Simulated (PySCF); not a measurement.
# What LDA and PBE0 cost for C4H12B2N2

C4H12B2N2 (SMILES CB(C)N1BNCC1) has 20 atoms, and is taken here as neutral and with spin multiplicity 1. A TDDFT calculation at the PBE0/def2-SVPD level (256 basis functions) took 54 s in PySCF, on 1 thread of an Arm Neoverse V2.

Neighbour distances include: C–N 1.45 to 1.47 Å, B–N 1.39 to 1.44 Å, C–C 1.54 Å, B–C 1.59 Å. TDDFT calculations with polarisability, computed with PySCF 2.14.0 (with in-house routines). Settings: def2-SVPD (256 functions); density fitting. Hardware for each run: 1 thread of an Arm Neoverse V2.
- LDA (3 singlets and 5 triplets): 38 s; lowest singlet excitation 5.26 eV, HOMO–LUMO gap 4.82 eV
- PBE0 (6 singlets and 2 triplets): 54 s; lowest singlet excitation 5.90 eV, HOMO–LUMO gap 7.06 eV

No cost ratio is given, since the runs differ in settings.

Each time is the wall time of a single run on a shared host, where other jobs can slow it. The results hold for the settings shown, and need not be converged.
